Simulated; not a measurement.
The cost of calculations on C8H14O3Zr

C8H14O3Zr (SMILES C[O][Zr]1234([O]C)([O]C)[CH]5[CH]1[CH]2[CH]3[CH]54) has 26 atoms, and is taken here as neutral and with spin multiplicity 1. A run at the CCSD(T)/def2-TZVPP level (593 basis functions) finished in 89 s, on one NVIDIA H100 GPU and 11 threads of an AMD EPYC 7R13 (Zen 3).

Neighbour distances include: Zr–O 1.94 Å, Zr–C 2.54 Å, C–O 1.38 Å, C–C 1.41 Å. Single points, run with an electronic-structure code. Settings: core potential. Hardware for each run: one NVIDIA H100 GPU and 11 threads of an AMD EPYC 7R13 (Zen 3).

Method     Basis                        Energy (hartree)  Correlation energy (hartree)  HOMO–LUMO gap (eV)  Dipole (D)  Wall time  Notes
LDA        def2-TZVPP (593 functions)   −581.79214        –                             5.03                –           4.5 s
BLYP-D4    def2-TZVPP (593 functions)   −586.23662        –                             5.09                –           3.2 s
B97M-V     def2-TZVPP (593 functions)   −586.37915        –                             5.59                –           6.0 s
r²SCAN-D4  def2-TZVPP (593 functions)   −586.15320        –                             5.53                0.98        6.0 s      also forces
BHLYP-D4   def2-TZVPP (593 functions)   −586.03678        –                             8.76                –           8.5 s
HSE06-D4   def2-TZVPP (593 functions)   −585.76927        –                             6.41                –           8.0 s
PBE0-D4    def2-TZVPP (593 functions)   −585.80059        –                             7.18                –           3.8 s
B2PLYP     def2-TZVPP (593 functions)   −585.90280        –                             –                   –           7.5 s      11 frozen orbitals
MP2        def2-QZVPP (1128 functions)  −585.25141        −2.60775                      –                   –           11 s       11 frozen orbitals
RPA@PBE    def2-TZVPP (593 functions)   −586.25740        −3.78861                      –                   –           9.0 s      11 frozen orbitals
CCSD(T)    def2-TZVPP (593 functions)   −585.18702        −2.57168                      –                   –           89 s       11 frozen orbitals

No ratio to LDA/def2-TZVPP is drawn for the higher levels, because of different settings or a GPU on a shared host.

The CCSD(T)/def2-TZVPP run was launched with:
    dft run in.yaml --threads 11 --pin off --events-out ev --progress --plain --max-ram 174080MiB --backend cuda --devices 0, --max-vram 75GiB

Each time is the wall time of a single run on a shared host, where other jobs can slow it. The program was a development build of December 2026, and later builds may differ in speed. Unless noted, its times include a search for a lower state from other starts. The results hold for the settings shown, and need not be converged.
